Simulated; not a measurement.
# CH3GeSe at 2 levels of theory: results, times and hardware

CH3GeSe has 6 atoms, and is taken here with a charge of +1 and with spin multiplicity 1. A run at the r²SCAN-D4/def2-SVP level (93 basis functions) took 1.3 s, on 2 threads of an Arm Neoverse V2. Every run below took under ten seconds.

Neighbour distances: C–Se 1.64 Å, Ge–C 2.04 Å, Ge–H 1.63 Å. No bond of normal length joins CHGeSe, H and H, which come within 0.83 Å. Single points, run with an electronic-structure code. Hardware for each run: 2 threads of an Arm Neoverse V2.

| Method | Basis | Energy (hartree) | Wall time | Notes |
| --- | --- | --- | --- | --- |
| r²SCAN-D4 | def2-SVP (93 functions) | −4517.43615 | 1.3 s | no search from other starts |
| HF | STO-3G (44 functions) | −4464.09156 | 0.22 s |  |

No cost ratio is given, since the runs differ in settings.

The r²SCAN-D4/def2-SVP run was launched with `dft run input.yaml --threads 2 --pin off --max-ram 4350MiB --events-out events.jsonl --progress --plain --runs-dir runs`.

Times are wall-clock times, each measured once on a host shared with other jobs, which makes it rough. The times of the program are those of a development build of December 2026. Unless noted, its times include a search for a lower state from other starts. Results belong to these settings; their convergence is not shown here.
